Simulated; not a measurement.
# CH9BSi2 at 2 levels of theory: results, times and hardware

CH9BSi2 (SMILES C[SiH+][BH2-][SiH3]) has 13 atoms, and is taken here as neutral and with spin multiplicity 1. A run at the r²SCAN-D4/def2-SVP level (109 basis functions) took 5.1 s, on 2 threads of an Intel Xeon at 2.5 GHz (Skylake/Cascade Lake). Every run below took under ten seconds.

Neighbour distances include: Si–C 1.91 Å, B–Si 1.92 to 2.01 Å, Si–H 1.47 to 1.49 Å, C–H 1.09 Å. Single points, run with an electronic-structure code. Hardware for each run: 2 threads of an Intel Xeon at 2.5 GHz (Skylake/Cascade Lake).
- r²SCAN-D4 (def2-SVP, 109 functions; no search from other starts): 5.1 s; energy −646.96891 hartree
- HF (STO-3G, 37 functions): 1.0 s; energy −638.18088 hartree

No cost ratio is given, since the runs differ in settings.

The r²SCAN-D4/def2-SVP run was launched with `dft run input.yaml --threads 2 --pin off --max-ram 4350MiB --events-out events.jsonl --progress --plain --runs-dir runs`.

Each time is the wall time of a single run on a shared host, where other jobs can slow it. The program was a development build of December 2026, and later builds may differ in speed. Unless noted, its times include a search for a lower state from other starts. The results hold for the settings shown, and need not be converged.
